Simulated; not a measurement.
# C2H7FSSi: results and run times by method

C2H7FSSi has 12 atoms, and is taken here with a charge of +1 and with spin multiplicity 2. A run at the LC-ωPBE/pcseg-2 level (256 basis functions) took 7.5 s, on 4 threads of an Arm Neoverse V2. Every run below took under a minute.

Neighbour distances include: C–S 1.80 Å, Si–C 1.92 Å, C–F 1.40 Å, C–C 1.51 Å. Single point, computed with an electronic-structure code. Settings: pcseg-2 (256 functions); unrestricted; density fitting. LC-ωPBE took 7.5 s on 4 threads of an Arm Neoverse V2. Result: energy −867.38101 hartree.

Another geometry was used too. Neighbour distances: C–S 2.25 Å, C–C 1.89 Å, S–H 1.68 Å. No bond of normal length joins its 9 pieces, which come within 1.36 Å. The geometry need not be a minimum. Single point, computed with an electronic-structure code. Settings: pcseg-2 (256 functions); restricted open-shell. CAM-B3LYP took 13 s on 4 threads of an Arm Neoverse V2. Result: energy −867.25749 hartree.

The LC-ωPBE run was launched with `dft run in.yaml --threads 4 --pin off --events-out ev --progress --plain --max-ram 10444MiB`.

Each time is the wall time of a single run on a shared host, where other jobs can slow it. The times of the program are those of a development build of December 2026. Unless noted, its times include a search for a lower state from other starts. Results belong to these settings; their convergence is not shown here.
